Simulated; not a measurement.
Sn23O47Cl: results and run times by method

The system is a supercell of composition Sn23O47Cl with a charge of −2 per cell. A run at the r²SCAN level (71 atoms, 1×1×1 k mesh) took 73 s, on 8 threads of an Intel Xeon at 2.5 GHz (Skylake/Cascade Lake).

Cell: 71 atoms, edges of 9.655, 9.655 and 9.714 Å, angles of 90°, 12.75 Å³ per atom. Single points with forces, run with an electronic-structure code. Settings: a 1×1×1 k mesh; spin-polarised; total moment held.

Method  Basis                         Gap (eV)  Largest force (eV/Å)  Net moment (μB)  Wall time  Hardware                                                 Notes
PBE     PAW (an earlier set), 420 eV  0.20      0.022                 1.00             15 s       8 threads, Intel Xeon at 2.5 GHz (Skylake/Cascade Lake)  started from an earlier run
r²SCAN  PAW (an earlier set), 500 eV  0.26      0.460                 1.00             73 s       8 threads, Intel Xeon at 2.5 GHz (Skylake/Cascade Lake)
r²SCAN  PAW (an earlier set), 500 eV  0.26      0.460                 1.00             2.6 s      1 × NVIDIA H100 + 4 threads, AMD EPYC 7R13 (Zen 3)

No ratio to PBE is drawn for r²SCAN (CPU) or r²SCAN (GPU), since the runs differ in hardware or settings.

The r²SCAN (CPU) run was launched with:
    dft run input.yaml --threads 8 --pin off --max-ram 19783MiB --backend cpu --events-out ev --progress --plain --runs-dir out

Each time is the wall time of a single run on a host shared with other jobs, which makes it rough. Other jobs may have used the GPU too. The times of the program are those of a development build of December 2026. With spin, its times can include a search for a lower state. Gaps lie between the cell's highest filled and lowest empty level on the k mesh. Results belong to these settings; their convergence is not shown here.
